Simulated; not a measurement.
# Sc8O12: results and run times by method

Sc8O12 has 20 atoms, and is taken here as neutral and with spin multiplicity 1. A run at the RPA@PBE/def2-SVP level (416 basis functions) needed 21 s, on one NVIDIA H100 GPU and 2 threads of an AMD EPYC 7R13 (Zen 3), building on an earlier run.

Neighbour distances: Sc–Sc 2.89 to 3.91 Å, Sc–O 1.70 to 2.25 Å, O–O 1.50 Å. Single points, run with an electronic-structure code. Settings: no search from other starts; started from an earlier run. Each run used one NVIDIA H100 GPU and 2 threads of an AMD EPYC 7R13 (Zen 3).
- PBE-D4 (def2-TZVP, 732 functions; density fitting; also forces): 8.0 s; energy −6987.55778 hartree, HOMO–LUMO gap 0.29 eV, dipole 6.19 D
- r²SCAN-D4 (def2-TZVP, 732 functions; density fitting): 10 s; energy −6989.52632 hartree, HOMO–LUMO gap 0.40 eV
- PBE0-D4 (def2-TZVP, 732 functions; density fitting): 14 s; energy −6987.67905 hartree, HOMO–LUMO gap 1.33 eV
- r²SCAN0-D4 (def2-TZVP, 732 functions; density fitting): 12 s; energy −6989.17975 hartree, HOMO–LUMO gap 1.38 eV
- MP2 (def2-SVP, 416 functions; 52 frozen orbitals): 17 s; energy −6980.43657 hartree, correlation energy −4.16204 hartree
- RPA@PBE (def2-SVP, 416 functions; 52 frozen orbitals): 21 s; energy −6981.96172 hartree, correlation energy −6.21717 hartree

No ratio to PBE-D4/def2-TZVP is drawn for the higher levels, since the runs differ in settings.

The RPA@PBE/def2-SVP run was launched with `dft run in.yaml --threads 2 --pin off --events-out ev --progress --plain --max-ram 22528MiB --backend cuda --devices 0, --max-vram 18GiB`.

Times are wall-clock times, each measured once on a shared host, where other jobs can slow it. Other jobs may have used the GPU too. The program was a development build of December 2026, and later builds may differ in speed. Results belong to these settings; their convergence is not shown here.
